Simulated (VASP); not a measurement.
# Sb: results and run times by method

The system is a crystal of composition Sb. A relaxation of cell and atoms at the r²SCAN level (2 atoms, 6×6×6 k mesh) finished in 3.4 min in VASP, with 1 MPI rank on an Intel Xeon Platinum 8259CL (Cascade Lake). Every run below took under five minutes.

Starting cell: 2 atoms, space group Fd-3m, edges of 4.808 Å, angles of 60°, 39.30 Å³ per atom. Relaxations of cell and atoms, run with VASP 6.6.1. Settings: no spin polarisation.

| Method | Basis | k mesh | Relaxed volume (Å³/atom) | Gap (eV) | Wall time | Hardware |
| --- | --- | --- | --- | --- | --- | --- |
| PBE | PAW (Sb), 500 eV | 11×11×11 | 42.56 | none | 71 s | 1 MPI rank, AMD EPYC (Zen 5) |
| PBEsol | PAW (Sb), 600 eV | 11×11×11 | 40.58 | none | 51 s | 1 MPI rank, Intel Xeon 6975P-C (Granite Rapids) |
| r²SCAN | PAW (Sb), 600 eV | 6×6×6 | 42.06 | none | 3.4 min | 1 MPI rank, Intel Xeon Platinum 8259CL (Cascade Lake) |

No ratio to PBE is drawn for r²SCAN, since the runs differ in hardware and settings. The time of r²SCAN includes a first step with PBE, which took 15 s.

Each step of the r²SCAN run was launched with `mpirun -np 1 vasp_std > vasp.out`.

Each time is the wall time of a single run on a shared host, where other jobs can slow it. Results belong to these settings; their convergence is not shown here.
